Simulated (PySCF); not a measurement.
# How long does PBE0 take for C6H7N?

C6H7N (SMILES CC1=C(C#N)CC1) has 14 atoms, and is taken here as neutral and with spin multiplicity 1. A TDDFT calculation at the PBE0/def2-SVPD level (196 basis functions) needed 20 s in PySCF, on 1 thread of an Arm Neoverse V2.

Neighbour distances: C–N 1.15 Å, C–C 1.35 to 1.55 Å, C–H 1.09 Å. TDDFT calculations with polarisability, computed with PySCF 2.14.0 (with in-house routines). Settings: density fitting. Hardware for each run: 1 thread of an Arm Neoverse V2.

| Method | Basis | Lowest singlet excitation (eV) | HOMO–LUMO gap (eV) | Wall time | Notes |
| --- | --- | --- | --- | --- | --- |
| LDA | STO-3G (42 functions) | 6.55 | 4.94 | 2.5 s | 1 singlet and 5 triplets |
| PBE0 | def2-SVPD (196 functions) | 5.88 | 6.30 | 20 s | 6 singlets and 2 triplets |
| mPW1PW91 | pcSseg-0 (77 functions) | 5.97 | 6.39 | 6.2 s | 3 singlets and 2 triplets; continuum solvent, chloroform |

No ratio to LDA/STO-3G is drawn for PBE0/def2-SVPD or mPW1PW91/pcSseg-0, since the runs differ in settings.

Each time is the wall time of a single run on a host shared with other jobs, which makes it rough. Results belong to these settings; their convergence is not shown here.
